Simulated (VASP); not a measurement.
Timings for Ca2VO2: revPBE and r²SCAN

The system is a crystal of composition Ca2VO2. A run at the r²SCAN level (10 atoms, 6×6×2 k mesh) took 10 min in VASP, with 1 MPI rank on an AMD EPYC (Zen 5).

Cell: 10 atoms, space group Cmc2_1, edges of 2.941, 5.488 and 8.635 Å, angles of 90°, 90° and 74.5°, 13.43 Å³ per atom. Single points with forces and stress, run with VASP 6.6.1. Settings: plane waves to 520 eV with PAW (Ca_sv, O, V_sv); a 6×6×2 k mesh; no spin polarisation. Hardware for each run: 1 MPI rank on an AMD EPYC (Zen 5).

Method  Gap (eV)  Pressure (GPa)  Largest force (eV/Å)  Wall time
revPBE  none      13.2            1.815                 3.2 min
r²SCAN  none      8.2             1.709                 10 min

On like hardware and at like settings, r²SCAN took about 3.1 times as long as revPBE. The forces show that the atoms are well away from equilibrium. The time of r²SCAN includes a first step with PBE, which took 2.6 min.

Each step of the r²SCAN run was launched with:
    mpirun -np 1 vasp_std > vasp.out

Each time is the wall time of a single run on a host shared with other jobs, which makes it rough. The results hold for the settings shown, and need not be converged.
